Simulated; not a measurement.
# The cost of calculations on AlGeH2Cl2

AlGeH2Cl2 (SMILES [AlH][Cl]->[GeH][Cl]) has 6 atoms, and is taken here as neutral and with spin multiplicity 2. A run at the r²SCAN-D4/def2-SVP level (96 basis functions) finished in 1.7 s, on 2 threads of an Intel Xeon Gold 6455B (Sapphire Rapids).

Neighbour distances: Ge–Cl 2.17 to 2.65 Å, Al–Cl 2.05 Å, Ge–H 1.70 Å, Al–H 1.57 Å. Single points, computed with an electronic-structure code. Settings: unrestricted. Each one ran with 2 threads of an Intel Xeon Gold 6455B (Sapphire Rapids).
- r²SCAN-D4 (def2-SVP, 96 functions; no search from other starts): 1.7 s; energy −3240.33703 hartree
- HF (STO-3G, 47 functions): 0.44 s; energy −3201.11686 hartree

No ratio is drawn from the two times, since the runs differ in settings.

The r²SCAN-D4/def2-SVP run was launched with `dft run input.yaml --threads 2 --pin off --max-ram 4350MiB --events-out events.jsonl --progress --plain --runs-dir runs`.

Each time is the wall time of a single run on a shared host, where other jobs can slow it. The program was a development build of December 2026, and later builds may differ in speed. Unless noted, its times include a search for a lower state from other starts. The results hold for the settings shown, and need not be converged.
